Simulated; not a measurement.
# Timings for C5H6FNO: HF and r²SCAN

C5H6FNO (SMILES N#CC1CC(F)CO1) has 14 atoms, and is taken here as neutral and with spin multiplicity 1. A run at the r²SCAN-D4/def2-SVP level (142 basis functions) needed 3.9 s, on 2 threads of an Arm Neoverse V2. Every run below took under ten seconds.

Neighbour distances include: C–F 1.38 Å, C–O 1.41 Å, C–N 1.14 Å, C–C 1.46 to 1.54 Å. Single points, run with an electronic-structure code. Hardware for each run: 2 threads of an Arm Neoverse V2.
- r²SCAN-D4 (def2-SVP, 142 functions; no search from other starts): 3.9 s; energy −423.37369 hartree, HOMO–LUMO gap 6.63 eV
- HF (STO-3G, 46 functions): 0.30 s; energy −416.14010 hartree

No ratio is drawn from the two times, since the runs differ in settings.

The r²SCAN-D4/def2-SVP run was launched with `dft run input.yaml --threads 2 --pin off --max-ram 5220MiB --events-out events.jsonl --progress --plain --runs-dir runs`.

Times are wall-clock times, each measured once on a host shared with other jobs, which makes it rough. The program was a development build of December 2026, and later builds may differ in speed. Unless noted, its times include a search for a lower state from other starts. Results belong to these settings; their convergence is not shown here.
